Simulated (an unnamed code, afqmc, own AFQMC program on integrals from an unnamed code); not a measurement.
Timings for GeSiH: PBE, CCSD(T) and more

GeSiH has 3 atoms, and is taken here with a charge of +1 and with spin multiplicity 3, which need not be its ground state. A run at the CCSD(T)/def2-QZVPP level (189 basis functions) finished in 7.0 s in the unnamed code, on one NVIDIA H100 GPU and 1 thread of an AMD EPYC 7R13 (Zen 3).

Neighbour distances: Ge–Si 2.30 Å, Ge–H 1.82 Å, Si–H 1.67 Å. Single points, computed with the unnamed code. Settings: unrestricted.

Method    Basis                       Energy (hartree)  Correlation energy (hartree)  Wall time  Hardware                                           Notes
BLYP      cc-pVDZ (50 functions)      −2366.76430       –                             1.6 s      1 thread, Arm Neoverse V1
PBE       cc-pVDZ (50 functions)      −2366.23658       –                             1.6 s      1 thread, Arm Neoverse V1
r²SCAN    cc-pVDZ (50 functions)      −2366.65060       –                             2.5 s      1 thread, AMD EPYC 7R13 (Zen 3)
HF        cc-pVDZ (50 functions)      −2364.51248       –                             1.2 s      1 thread, Arm Neoverse V1
B3LYP     cc-pVDZ (50 functions)      −2366.76000       –                             2.0 s      1 thread, Arm Neoverse V1
BHLYP     cc-pVDZ (50 functions)      −2366.67441       –                             2.0 s      1 thread, Arm Neoverse V1
PBE0      cc-pVDZ (50 functions)      −2366.30989       –                             1.6 s      1 thread, AMD EPYC 7R13 (Zen 3)
B2PLYP    cc-pVDZ (50 functions)      −2366.15235       –                             2.3 s      1 thread, Arm Neoverse V1                          19 frozen orbitals
MP2       6-31G (44 functions)        −2364.22833       −0.07890                      0.81 s     1 thread, Arm Neoverse V1                          19 frozen orbitals
RPA@PBE   cc-pVDZ (50 functions)      −2364.75666       −0.26928                      2.0 s      1 thread, Arm Neoverse V1                          19 frozen orbitals
CCSD(T)   cc-pVDZ (50 functions)      −2364.68061       −0.16813                      2.5 s      1 thread, Arm Neoverse V1                          19 frozen orbitals
CCSD(T)   def2-QZVPP (189 functions)  −2364.80489       −0.20258                      7.0 s      1 × NVIDIA H100 + 1 thread, AMD EPYC 7R13 (Zen 3)  19 frozen orbitals
CCSDT(Q)  cc-pVDZ (50 functions)      −2364.68278       −0.17030                      12 s       1 thread, Arm Neoverse V1                          19 frozen orbitals
CCSDTQ    cc-pVDZ (50 functions)      −2364.68280       −0.17032                      22 s       1 × NVIDIA H100 + 1 thread, AMD EPYC 7R13 (Zen 3)  19 frozen orbitals

No ratio to PBE/cc-pVDZ is drawn for the higher levels, because of different hardware or settings or searches for a lower state. CCSDTQ/cc-pVDZ lies 2.19 millihartree below CCSD(T)/cc-pVDZ.

The geometry is the same as above. Single point, run with afqmc (an in-house AFQMC program). Settings: cc-pVDZ (50 functions); unrestricted; 8 correlated electrons; integrals made beforehand. AFQMC/CISD (phaseless, with the CISD trial state; statistical error 0.10 millihartree) result: energy −2364.68189 hartree.

The CCSD(T)/def2-QZVPP run was launched with:
    dft run in.yaml --threads 1 --pin off --events-out ev --progress --plain --max-ram 16896MiB --backend cuda --devices 0, --max-vram 18GiB

Each time is the wall time of a single run on a host shared with other jobs, which makes it rough. Other jobs may have used the GPU too. The times of the unnamed code are those of a development build of December 2026. Unless noted, its times include a search for a lower state from other starts. The results hold for the settings shown, and need not be converged.
